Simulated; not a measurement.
MgAlNH3OF: results and run times by method

MgAlNH3OF has 8 atoms, and is taken here as neutral and with spin multiplicity 1. A run at the r²SCAN-D4/def2-SVP level (93 basis functions) needed 5.4 s, on 1 thread of an Intel Xeon at 2.5 GHz (Skylake/Cascade Lake). Every run below took under ten seconds.

Neighbour distances include: Mg–Al 2.42 Å, Al–F 1.68 Å, Al–O 1.66 Å, Al–N 1.84 Å. Single points, run with an electronic-structure code. Hardware for each run: 1 thread of an Intel Xeon at 2.5 GHz (Skylake/Cascade Lake).

Method     Basis                    Energy (hartree)  Wall time  Notes
r²SCAN-D4  def2-SVP (93 functions)  −673.78111        5.4 s      no search from other starts
HF         STO-3G (36 functions)    −663.49538        0.68 s

No ratio is drawn from the two times, since the runs differ in settings.

The r²SCAN-D4/def2-SVP run was launched with:
    dft run input.yaml --threads 1 --pin off --max-ram 2610MiB --events-out events.jsonl --progress --plain --runs-dir runs

Each time is the wall time of a single run on a host shared with other jobs, which makes it rough. The program was a development build of December 2026, and later builds may differ in speed. Unless noted, its times include a search for a lower state from other starts. Results belong to these settings; their convergence is not shown here.
